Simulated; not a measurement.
# Ga25AlAs27: results and run times by method

The system is a supercell of composition Ga25AlAs27 with a charge of −3 per cell. A run at the HSE06 level (53 atoms, 1×1×1 shifted k mesh) took 67 s, on one NVIDIA H100 GPU and 2 threads of an AMD EPYC 7R13 (Zen 3).

Cell: 53 atoms, edges of 12.017 Å, angles of 60°, 23.15 Å³ per atom. Single points with forces, computed with an electronic-structure code. Settings: no spin polarisation. Hardware for each run: one NVIDIA H100 GPU and 2 threads of an AMD EPYC 7R13 (Zen 3).
- PBE (plane waves to 420 eV with PAW (an earlier set); 2×2×2 shifted mesh): 26 s; gap 0.26 eV, largest force 0.398 eV/Å
- r²SCAN (plane waves to 500 eV with PAW (an earlier set); 1×1×1 shifted mesh): 26 s; gap 0.47 eV, largest force 0.423 eV/Å
- HSE06 (plane waves to 420 eV with PAW (an earlier set); 1×1×1 shifted mesh): 67 s; largest force 0.326 eV/Å

No ratio to PBE is drawn for r²SCAN or HSE06, since the runs differ in settings. At one k point in this cell, the results of HSE06 may be off. A busy host probably lengthened the runs of PBE and r²SCAN.

Each time is the wall time of a single run on a shared host, where other jobs can slow it. Other jobs may have used the GPU too. The program was a development build of December 2026, and later builds may differ in speed. Gaps lie between the cell's highest filled and lowest empty level on the k mesh. Results belong to these settings; their convergence is not shown here.
